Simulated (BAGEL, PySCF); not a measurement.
# GaH2SCl at 2 levels of theory: results, times and hardware

GaH2SCl (SMILES [SH][GaH][Cl]) has 5 atoms, and is taken here as neutral and with spin multiplicity 1. A run at the B3LYP/ccECP-cc-pVTZ level (115 basis functions) finished in 14 s in PySCF, on 1 thread of an Arm Neoverse V1. Every run below took under a minute.

Neighbour distances: Ga–Cl 2.08 Å, Ga–S 2.22 Å, Ga–H 1.57 Å, S–H 1.33 Å. Single point, computed with PySCF 2.14.0. Settings: ccECP-cc-pVTZ (115 functions); core potential. B3LYP took 14 s on 1 thread of an Arm Neoverse V1. Result: energy −28.53981 hartree, HOMO–LUMO gap 6.17 eV, dipole 1.68 D.

The geometry is the same as above. Single point, computed with BAGEL 1.2.2. Settings: cc-pV(Q+d)Z (256 functions); density fitting with tzvpp-jkfit. HF took 17 s on 1 thread of an Intel Xeon at 2.5 GHz (Skylake/Cascade Lake). Result: energy −2781.63060 hartree, HOMO–LUMO gap 11.87 eV, dipole 1.92 D.

The B3LYP/ccECP-cc-pVTZ run was launched with `OMP_NUM_THREADS=1 python job.py`.

Each time is the wall time of a single run on a shared host, where other jobs can slow it. Results belong to these settings; their convergence is not shown here.
